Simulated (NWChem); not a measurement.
# C2H2F2N at 2 levels of theory: results, times and hardware

C2H2F2N (SMILES N=[C]C(F)F) has 7 atoms, and is taken here as neutral and with spin multiplicity 2. A run at the B3LYP/6-31G* level (79 basis functions) took 29 s in NWChem, on 1 thread of an AMD EPYC 9R45 (Zen 5).

Neighbour distances include: C–F 1.35 to 1.36 Å, C–N 1.23 Å, C–C 1.48 Å, N–H 1.01 Å. Single points with forces, run with NWChem 7.3.0. Settings: unrestricted. Hardware for each run: 1 thread of an AMD EPYC 9R45 (Zen 5).
- HF (3-21G, 49 functions): 2.8 s; energy −328.32792 hartree, dipole 3.02 D
- B3LYP (6-31G*, 79 functions; Cartesian functions): 29 s; energy −331.74667 hartree, dipole 2.16 D

No cost ratio is given, since the runs differ in settings.

The B3LYP/6-31G* run was launched with `nwchem c2h2f2n.nw > c2h2f2n.out`.

Each time is the wall time of a single run on a shared host, where other jobs can slow it. The results hold for the settings shown, and need not be converged.
